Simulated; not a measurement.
# Timings for AlH4: PBE, CCSD(T) and more

AlH4 has 5 atoms, and is taken here with a charge of +1 and with spin multiplicity 3, which need not be its ground state. A run at the CCSD(T)/def2-QZVPP level (190 basis functions) finished in 2.2 s, on one NVIDIA H100 GPU and 2 threads of an AMD EPYC 7R13 (Zen 3). Every run below took under a minute.

Neighbour distances: Al–H 1.66 Å. Single points, run with an electronic-structure code.

| Method | Basis | Energy (hartree) | Correlation energy (hartree) | Wall time | Hardware | Notes |
| --- | --- | --- | --- | --- | --- | --- |
| PBE | aug-cc-pVDZ (63 functions) | −244.18174 | – | 1.0 s | 1 thread, AMD EPYC 7R13 (Zen 3) | unrestricted |
| r²SCAN | aug-cc-pVDZ (63 functions) | −244.30136 | – | 2.1 s | 1 thread, AMD EPYC 7R13 (Zen 3) | unrestricted |
| HF | aug-cc-pVDZ (63 functions) | −243.76789 | – | 0.27 s | 1 thread, AMD EPYC 7R13 (Zen 3) | unrestricted |
| B3LYP | aug-cc-pVDZ (63 functions) | −244.35509 | – | 1.3 s | 1 thread, AMD EPYC 7R13 (Zen 3) | unrestricted |
| PBE0 | aug-cc-pVDZ (63 functions) | −244.20698 | – | 1.0 s | 1 thread, AMD EPYC 7R13 (Zen 3) | unrestricted |
| ωB97M-V | aug-cc-pVDZ (63 functions) | −244.28166 | – | 3.7 s | 1 thread, AMD EPYC 7R13 (Zen 3) | unrestricted |
| B2PLYP | aug-cc-pVDZ (63 functions) | −244.19529 | – | 1.4 s | 1 thread, AMD EPYC 7R13 (Zen 3) | 5 frozen orbitals; unrestricted |
| RPA@PBE | aug-cc-pVDZ (63 functions) | −243.95387 | −0.20127 | 1.3 s | 1 thread, AMD EPYC 7R13 (Zen 3) | 5 frozen orbitals; unrestricted |
| FIC-NEVPT4(SD)(6,7) | STO-3G (13 functions) | −240.94153 | – | 4.3 s | 1 thread, Arm Neoverse V2 | frozen core; restricted open-shell |
| CCSD(T) | aug-cc-pVDZ (63 functions) | −243.86429 | −0.09638 | 1.1 s | 1 thread, AMD EPYC 7R13 (Zen 3) | 5 frozen orbitals; unrestricted |
| CCSD(T) | def2-QZVPP (190 functions) | −243.89783 | −0.11092 | 2.2 s | 1 × NVIDIA H100 + 2 threads, AMD EPYC 7R13 (Zen 3) | 5 frozen orbitals; unrestricted |
| CCSDT | 6-31G* (27 functions) | −243.81548 | −0.07110 | 1.1 s | 1 thread, Arm Neoverse V2 | 5 frozen orbitals; unrestricted |
| CCSDT(Q) | aug-cc-pVDZ (63 functions) | −243.86510 | −0.09719 | 3.8 s | 1 × NVIDIA H100 + 2 threads, AMD EPYC 7R13 (Zen 3) | 5 frozen orbitals; unrestricted |
| full CI | aug-cc-pVDZ (63 functions) | −243.86511 | – | 52 s | 1 × NVIDIA H100 + 2 threads, AMD EPYC 7R13 (Zen 3) | 5 frozen orbitals; restricted open-shell |

No ratio to PBE/aug-cc-pVDZ is drawn for the higher levels, because of different hardware or settings or searches for a lower state. CCSDT(Q)/aug-cc-pVDZ lies 0.81 millihartree below CCSD(T)/aug-cc-pVDZ.

Another geometry was used too. Neighbour distances: Al–H 1.51 to 1.66 Å. The geometry need not be a minimum. Single points, computed with an electronic-structure code. Hardware for each run: 1 thread of an Arm Neoverse V1.

| Method | Basis | Energy (hartree) | Correlation energy (hartree) | Wall time | Notes |
| --- | --- | --- | --- | --- | --- |
| PBE | cc-pVDZ (38 functions) | −244.17398 | – | 0.81 s | unrestricted |
| MP2 | STO-3G (13 functions) | −241.24641 | −0.04118 | 0.09 s | 5 frozen orbitals; restricted open-shell; scalar-relativistic |

No cost ratio is given, since the runs differ in settings.

The CCSD(T)/def2-QZVPP run was launched with `dft run in.yaml --threads 2 --pin off --events-out ev --progress --plain --max-ram 24576MiB --backend cuda --devices 0, --max-vram 18GiB`.

Each time is the wall time of a single run on a host shared with other jobs, which makes it rough. Other jobs may have used the GPU too. The program was a development build of December 2026, and later builds may differ in speed. Unless noted, its times include a search for a lower state from other starts. The results hold for the settings shown, and need not be converged.
